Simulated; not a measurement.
# How long does r²SCAN take for C2H8MgSn?

C2H8MgSn has 12 atoms, and is taken here as neutral and with spin multiplicity 1. A run at the r²SCAN-D4/def2-SVP level (112 basis functions) took 2.8 s, on 2 threads of an Arm Neoverse V1. Every run below took under ten seconds.

Neighbour distances include: Mg–Sn 2.75 Å, Sn–C 2.31 Å, C–C 1.53 Å, Sn–H 1.94 to 2.07 Å. Single points, computed with an electronic-structure code. Each run used 2 threads of an Arm Neoverse V1.

| Method | Basis | Energy (hartree) | Wall time | Notes |
| --- | --- | --- | --- | --- |
| r²SCAN-D4 | def2-SVP (112 functions) | −495.23174 | 2.8 s | no search from other starts; core potential |
| HF | STO-3G (54 functions) | −6239.80411 | 0.50 s |  |

No ratio is drawn from the two times, since the runs differ in settings.

The r²SCAN-D4/def2-SVP run was launched with `dft run input.yaml --threads 2 --pin off --max-ram 4350MiB --events-out events.jsonl --progress --plain --runs-dir runs`.

Each time is the wall time of a single run on a shared host, where other jobs can slow it. The times of the program are those of a development build of December 2026. Unless noted, its times include a search for a lower state from other starts. The results hold for the settings shown, and need not be converged.
